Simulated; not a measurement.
# How long does HSE06 take for C6H16GaN?

C6H16GaN has 24 atoms, and is taken here with a charge of +1 and with spin multiplicity 2. A run at the HSE06-D4/def2-TZVP level (361 basis functions) needed 29 s, on 4 threads of an Arm Neoverse V2, building on an earlier run.

Neighbour distances include: Ga–N 1.86 Å, Ga–C 1.99 to 2.00 Å, C–N 1.45 Å, C–C 1.54 Å. Single points, computed with an electronic-structure code. Settings: def2-TZVP (361 functions); unrestricted; no search from other starts. Hardware for each run: 4 threads of an Arm Neoverse V2.
- PBE-D4 (started from an earlier run): 13 s; energy −2217.02316 hartree
- HSE06-D4 (started from an earlier run): 29 s; energy −2217.08639 hartree
- PBE0-D4: 38 s; energy −2217.10605 hartree

No ratio to PBE-D4 is drawn for HSE06-D4 or PBE0-D4, because of different settings or a start from an earlier run.

The HSE06-D4 run was launched with `dft run in.yaml --threads 4 --pin off --events-out ev --progress --plain --max-ram 6963MiB`.

Times are wall-clock times, each measured once on a host shared with other jobs, which makes it rough. The program was a development build of December 2026, and later builds may differ in speed. Results belong to these settings; their convergence is not shown here.
